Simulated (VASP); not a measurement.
# The cost of calculations on HfZr

The system is a crystal of composition HfZr. A run at the r²SCAN level (2 atoms, 6×6×6 k mesh) finished in 47 s in VASP, with 1 MPI rank on an AMD EPYC 7R13 (Zen 3). Every run below took under five minutes.

Cell: 2 atoms, space group Pm-3m, edges of 3.431 Å, angles of 90°, 20.20 Å³ per atom. Single points, computed with VASP 6.6.1. Settings: a 6×6×6 k mesh; no spin polarisation. Hardware for each run: 1 MPI rank on an AMD EPYC 7R13 (Zen 3).

| Method | Basis | Gap (eV) | Pressure (GPa) | Wall time | Notes |
| --- | --- | --- | --- | --- | --- |
| PBEsol | PAW (Hf_pv, Zr_sv), 500 eV | none | 7.2 | 13 s |  |
| r²SCAN | PAW (Hf_pv, Zr_sv), 550 eV | none | 11.7 | 47 s | also fields on a grid |

No cost ratio is given, since the runs differ in settings. The time of r²SCAN includes a first step with PBE, which took 9.0 s. A busy host probably lengthened the run of PBEsol.

The starting cell is the same as above. Relaxation of cell and atoms, computed with VASP 6.6.1. Settings: plane waves to 550 eV with PAW (Hf_pv, Zr_sv); a 6×6×6 k mesh; no spin polarisation. r²SCAN took 3.9 min with 1 MPI rank on an AMD EPYC 7R13 (Zen 3). Result: relaxed volume 22.40 Å³/atom, no gap.

The time of r²SCAN includes a first relaxation with PBE, which took 73 s.

Each step of the r²SCAN (single point) run was launched with `mpirun -np 1 vasp_std > vasp.out`.

Each time is the wall time of a single run on a shared host, where other jobs can slow it. The results hold for the settings shown, and need not be converged.
